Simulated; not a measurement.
# The cost of calculations on CH5AlSiSn

CH5AlSiSn has 9 atoms, and is taken here as neutral and with spin multiplicity 1. A run at the CCSD(T)/def2-SVP level (101 basis functions) needed 7.8 s, on 2 threads of an Arm Neoverse V1.

Neighbour distances include: Sn–Si 2.35 Å, Al–Sn 2.94 Å, Al–Si 2.52 Å, Al–C 1.97 Å. Single points, computed with an electronic-structure code. Settings: core potential. Hardware for each run: 2 threads of an Arm Neoverse V1.

| Method | Basis | Energy (hartree) | Correlation energy (hartree) | HOMO–LUMO gap (eV) | Dipole (D) | Wall time | Notes |
| --- | --- | --- | --- | --- | --- | --- | --- |
| PBE0 | def2-TZVPD (224 functions) | −787.06151 | – | 3.63 | 1.39 | 11 s | also forces |
| MP2 | def2-TZVPP (235 functions) | −785.66543 | −0.70288 | – | – | 7.8 s | 15 frozen orbitals |
| CCSD(T) | def2-SVP (101 functions) | −785.20775 | −0.48089 | – | – | 7.8 s | 15 frozen orbitals |

No ratio to PBE0/def2-TZVPD is drawn for MP2/def2-TZVPP or CCSD(T)/def2-SVP, since the runs differ in settings.

Another geometry was used too. Neighbour distances include: Sn–Si 2.36 Å, Al–Sn 2.69 Å, Al–Si 2.58 Å, Al–C 2.00 Å. Single point, computed with an electronic-structure code. Settings: def2-SVP (101 functions); no search from other starts; core potential. r²SCAN-D4 took 2.2 s on 2 threads of an Arm Neoverse V1. Result: energy −787.08862 hartree.

The CCSD(T)/def2-SVP run was launched with `dft run input.yaml --threads 2 --pin off --max-ram 4350MiB --events-out events.jsonl --progress --plain --runs-dir runs`.

Each time is the wall time of a single run on a host shared with other jobs, which makes it rough. The program was a development build of December 2026, and later builds may differ in speed. Unless noted, its times include a search for a lower state from other starts. Results belong to these settings; their convergence is not shown here.
